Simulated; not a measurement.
# The cost of calculations on C4HCoO4S

C4HCoO4S has 11 atoms, and is taken here as neutral and with spin multiplicity 3, which need not be its ground state. A run at the B2PLYP/def2-TZVP level (336 basis functions) needed 50 s, on 4 threads of an Arm Neoverse V1, building on an earlier run.

Neighbour distances: Co–S 2.28 Å, Co–C 1.84 to 2.07 Å, C–O 1.14 to 1.15 Å, S–H 1.35 Å. Single points, computed with an electronic-structure code. Settings: unrestricted; no search from other starts. Each one ran with 4 threads of an Arm Neoverse V1.
- PBE-D4 (def2-TZVP, 336 functions; started from an earlier run): 12 s; energy −2234.32202 hartree
- r²SCAN-D4 (def2-TZVP, 336 functions; started from an earlier run): 26 s; energy −2234.92239 hartree
- HF (6-31G, 114 functions): 9.0 s; energy −2229.89781 hartree
- B3LYP-D4 (6-31G, 114 functions): 7.0 s; energy −2234.59126 hartree
- PBE0-D4 (def2-TZVP, 336 functions; started from an earlier run): 25 s; energy −2234.27995 hartree
- B2PLYP (def2-TZVP, 336 functions; 18 frozen orbitals; started from an earlier run): 50 s; energy −2234.53585 hartree

With matching settings and hardware, B3LYP-D4/6-31G took about 0.78 times as long as HF/6-31G. A ratio under one can come from fewer iterations or a quieter host. No ratio to HF/6-31G is drawn for PBE0-D4/def2-TZVP or B2PLYP/def2-TZVP, since the runs differ in settings. ⟨S²⟩ of the unrestricted determinant reaches 2.70, against 2.00 for a pure spin state.

The B2PLYP/def2-TZVP run was launched with `dft run in.yaml --threads 4 --pin off --events-out ev --progress --plain --max-ram 4787MiB`.

Each time is the wall time of a single run on a host shared with other jobs, which makes it rough. The program was a development build of December 2026, and later builds may differ in speed. Results belong to these settings; their convergence is not shown here.
